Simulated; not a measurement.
# How long does r²SCAN take for CH3FGaN?

CH3FGaN has 7 atoms, and is taken here as neutral and with spin multiplicity 1. A run at the r²SCAN-D4/def2-SVP level (89 basis functions) finished in 4.2 s, on 2 threads of an AMD EPYC (Zen 3). Every run below took under ten seconds.

Neighbour distances include: Ga–N 1.75 Å, Ga–C 2.08 Å, C–F 1.41 Å, N–H 1.03 Å. Single points, run with an electronic-structure code. Each run used 2 threads of an AMD EPYC (Zen 3).
- r²SCAN-D4 (def2-SVP, 89 functions; no search from other starts): 4.2 s; energy −2118.77495 hartree
- HF (STO-3G, 36 functions): 1.2 s; energy −2091.71740 hartree

No ratio is drawn from the two times, since the runs differ in settings.

The r²SCAN-D4/def2-SVP run was launched with `dft run input.yaml --threads 2 --pin off --max-ram 4350MiB --events-out events.jsonl --progress --plain --runs-dir runs`.

Each time is the wall time of a single run on a host shared with other jobs, which makes it rough. The program was a development build of December 2026, and later builds may differ in speed. Unless noted, its times include a search for a lower state from other starts. Results belong to these settings; their convergence is not shown here.
